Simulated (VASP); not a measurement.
# WMoN2: results and run times by method

The system is a periodic cell of composition WMoN2. A run at the r²SCAN level (4 atoms, 3×3×1 k mesh) needed 21 s in VASP, with 1 MPI rank on an Intel Xeon Gold 6455B (Sapphire Rapids).

Cell: 4 atoms, space group P1, edges of 3.201, 3.303 and 5.513 Å, angles of 84.9°, 92° and 121.1°, 12.43 Å³ per atom. Single points with forces and stress, computed with VASP 6.6.1. Settings: plane waves to 520 eV with PAW (Mo_sv, N, W_sv); a 3×3×1 k mesh; no spin polarisation. Each run used 1 MPI rank on an Intel Xeon Gold 6455B (Sapphire Rapids).
- PBE: 5.2 s; no gap, pressure 12.8 GPa, largest force 11.861 eV/Å
- r²SCAN (also fields on a grid): 21 s; no gap, pressure 9.6 GPa, largest force 11.665 eV/Å

No ratio is drawn from the two times, since the runs differ in settings. The forces show that the atoms are well away from equilibrium. The time of r²SCAN includes a first step with PBE, which took 4.1 s.

Each step of the r²SCAN run was launched with `mpirun -np 1 vasp_std > vasp.out`.

Each time is the wall time of a single run on a host shared with other jobs, which makes it rough. The 3×3×1 mesh is coarse, and a denser one would cost more. Results belong to these settings; their convergence is not shown here.
